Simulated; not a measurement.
# What HF and r²SCAN cost for C5H7FOSe

C5H7FOSe (SMILES COC1[Se]C=CC1F) has 15 atoms, and is taken here as neutral and with spin multiplicity 1. A run at the r²SCAN-D4/def2-SVP level (165 basis functions) took 3.3 s, on 4 threads of an Arm Neoverse V1.

Neighbour distances include: C–Se 1.88 to 2.05 Å, C–F 1.38 Å, C–O 1.36 to 1.40 Å, C–C 1.33 to 1.53 Å. Single points, computed with an electronic-structure code. Each one ran with 4 threads of an Arm Neoverse V1.

| Method | Basis | Energy (hartree) | Wall time | Notes |
| --- | --- | --- | --- | --- |
| r²SCAN-D4 | def2-SVP (165 functions) | −2770.54474 | 3.3 s | no search from other starts |
| HF | STO-3G (60 functions) | −2736.50910 | 0.41 s |  |

No ratio is drawn from the two times, since the runs differ in settings.

The r²SCAN-D4/def2-SVP run was launched with `dft run input.yaml --threads 4 --pin off --max-ram 7830MiB --events-out events.jsonl --progress --plain --runs-dir runs`.

Each time is the wall time of a single run on a shared host, where other jobs can slow it. The program was a development build of December 2026, and later builds may differ in speed. Unless noted, its times include a search for a lower state from other starts. The results hold for the settings shown, and need not be converged.
